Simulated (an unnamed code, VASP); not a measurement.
# BeCu: results and run times by method

The system is a crystal of composition BeCu. A run at the r²SCAN level (2 atoms, 12×12×12 k mesh) needed 72 s in VASP, with 1 MPI rank on an AMD EPYC 7R13 (Zen 3).

Starting cell: 2 atoms, space group Pm-3m, edges of 2.698 Å, angles of 90°, 9.82 Å³ per atom. Relaxation of cell and atoms, computed with the unnamed code. Settings: plane waves to 420 eV with PAW; a 20×20×20 k mesh; no spin polarisation; PBE. Result: relaxed volume 9.78 Å³/atom, no gap.

Another cell: 2 atoms, space group Pm-3m, edges of 2.696 Å, angles of 90°, 9.79 Å³ per atom. Single point with fields on a grid, computed with VASP 6.6.1. Settings: plane waves to 660 eV with PAW (Be, Cu); a 12×12×12 k mesh; no spin polarisation. r²SCAN took 72 s with 1 MPI rank on an AMD EPYC 7R13 (Zen 3). Result: no gap, pressure −3.4 GPa.

The time of r²SCAN includes a first step with PBE, which took 17 s.

Each step of the r²SCAN run was launched with `mpirun -np 1 vasp_std > vasp.out`.

Times are wall-clock times, each measured once on a host shared with other jobs, which makes it rough. The unnamed code was a development build of December 2026. The results hold for the settings shown, and need not be converged.
